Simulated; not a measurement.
How long does HSE06 take for SrZn2N2?

The system is a crystal of composition SrZn2N2. A run at the HSE06 level (5 atoms, 6×6×2 k mesh) took 32 s, on 4 threads of an Arm Neoverse V1.

Cell: 5 atoms, space group P-3m1, edges of 3.527, 3.527 and 6.224 Å, angles of 90°, 90° and 120°, 13.41 Å³ per atom. Single points with forces, stress and bands on a path, computed with an electronic-structure code. Settings: no spin polarisation. Hardware for each run: 4 threads of an Arm Neoverse V1.

Method  Basis        k mesh   Gap (eV)  Pressure (GPa)  Largest force (eV/Å)  Wall time  Notes
PBE     PAW, 420 eV  12×12×4  0.56      3.5             0.198                 2.5 s
r²SCAN  PAW, 500 eV  12×12×4  0.94      0.0             0.003                 6.5 s      also fields on a grid
HSE06   PAW, 420 eV  6×6×2    1.66      0.4             0.068                 32 s
PBE0    PAW, 420 eV  6×6×2    2.31      0.3             0.066                 31 s

No ratio to PBE is drawn for r²SCAN, HSE06 or PBE0, since the runs differ in settings.

Starting cell: 5 atoms, space group P-3m1, edges of 3.565, 3.565 and 6.269 Å, angles of 90°, 90° and 120°, 13.80 Å³ per atom. Relaxations of cell and atoms, run with an electronic-structure code. Further output: fields on a grid. Settings: a 12×12×4 k mesh; no spin polarisation. Each run used 4 threads of an Arm Neoverse V1.

Method  Basis        Relaxed volume (Å³/atom)  Gap (eV)  Wall time
LDA     PAW, 420 eV  12.72                     0.79      19 s
r²SCAN  PAW, 500 eV  13.41                     0.94      27 s

No ratio is drawn from the two times, since the runs differ in settings.

The HSE06 run was launched with:
    dft run input.yaml --threads 4 --pin off --max-ram 4608MiB --backend cpu --events-out ev --progress --plain --runs-dir out

Each time is the wall time of a single run on a host shared with other jobs, which makes it rough. The program was a development build of December 2026, and later builds may differ in speed. Gaps are read on the k mesh, which can miss the band edges. The results hold for the settings shown, and need not be converged.
